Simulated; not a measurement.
# The cost of calculations on AlSiNH2F

AlSiNH2F (SMILES [F][AlH][N]=[SiH]) has 6 atoms, and is taken here as neutral and with spin multiplicity 2. A run at the CCSD(T)/def2-SVP level (74 basis functions) needed 24 s, on 1 thread of an Intel Xeon at 2.5 GHz (Skylake/Cascade Lake). Every run below took under a minute.

Neighbour distances include: Al–F 1.67 Å, Si–N 1.60 Å, Al–N 1.77 Å, Si–H 1.53 Å. Single points, computed with an electronic-structure code. Settings: unrestricted. Each run used 1 thread of an Intel Xeon at 2.5 GHz (Skylake/Cascade Lake).
- MP2 (def2-TZVPP, 174 functions; 12 frozen orbitals): 48 s; energy −686.66933 hartree, correlation energy −0.62516 hartree
- CCSD(T) (def2-SVP, 74 functions; 12 frozen orbitals): 24 s; energy −686.18427 hartree, correlation energy −0.52856 hartree

No cost ratio is given, since the runs differ in settings.

Another geometry was used too. Neighbour distances include: Al–F 1.66 Å, Si–N 1.62 Å, Al–N 1.77 Å, Si–H 1.47 Å. Single point, run with an electronic-structure code. Settings: def2-SVP (74 functions); unrestricted; no search from other starts. r²SCAN-D4 took 6.0 s on 1 thread of an Intel Xeon at 2.5 GHz (Skylake/Cascade Lake). Result: energy −687.33856 hartree.

The CCSD(T)/def2-SVP run was launched with `dft run input.yaml --threads 1 --pin off --max-ram 2610MiB --events-out events.jsonl --progress --plain --runs-dir runs`.

Each time is the wall time of a single run on a host shared with other jobs, which makes it rough. The program was a development build of December 2026, and later builds may differ in speed. Unless noted, its times include a search for a lower state from other starts. The results hold for the settings shown, and need not be converged.
